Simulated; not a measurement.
# The cost of calculations on C2HN

C2HN has 4 atoms, and is taken here with a charge of −1 and with spin multiplicity 2. A run at the CCSD(T)/def2-SVPD level (68 basis functions) finished in 3.6 s, on 1 thread of an Intel Xeon Platinum 8488C (Sapphire Rapids). Every run below took under ten seconds.

Neighbour distances: C–N 1.20 to 1.34 Å, C–H 1.12 Å. Single points, run with an electronic-structure code. Settings: unrestricted. Each run used 1 thread of an Intel Xeon Platinum 8488C (Sapphire Rapids).

| Method | Basis | Energy (hartree) | Correlation energy (hartree) | Wall time | Notes |
| --- | --- | --- | --- | --- | --- |
| MP2 | def2-TZVPPD (128 functions) | −131.16908 | −0.47562 | 2.1 s | 3 frozen orbitals |
| CCSD(T) | def2-SVPD (68 functions) | −130.99666 | −0.45215 | 3.6 s | 3 frozen orbitals |

No cost ratio is given, since the runs differ in settings.

Another geometry was used too. Neighbour distances: C–N 1.21 to 1.31 Å, C–H 1.14 Å. Single point, run with an electronic-structure code. Settings: def2-SVPD (68 functions); unrestricted; no search from other starts. r²SCAN-D4 took 1.3 s on 1 thread of an Intel Xeon Platinum 8488C (Sapphire Rapids). Result: energy −131.27503 hartree.

The CCSD(T)/def2-SVPD run was launched with `dft run input.yaml --threads 1 --pin off --max-ram 2610MiB --events-out events.jsonl --progress --plain --runs-dir runs`.

Each time is the wall time of a single run on a shared host, where other jobs can slow it. The program was a development build of December 2026, and later builds may differ in speed. Unless noted, its times include a search for a lower state from other starts. The results hold for the settings shown, and need not be converged.
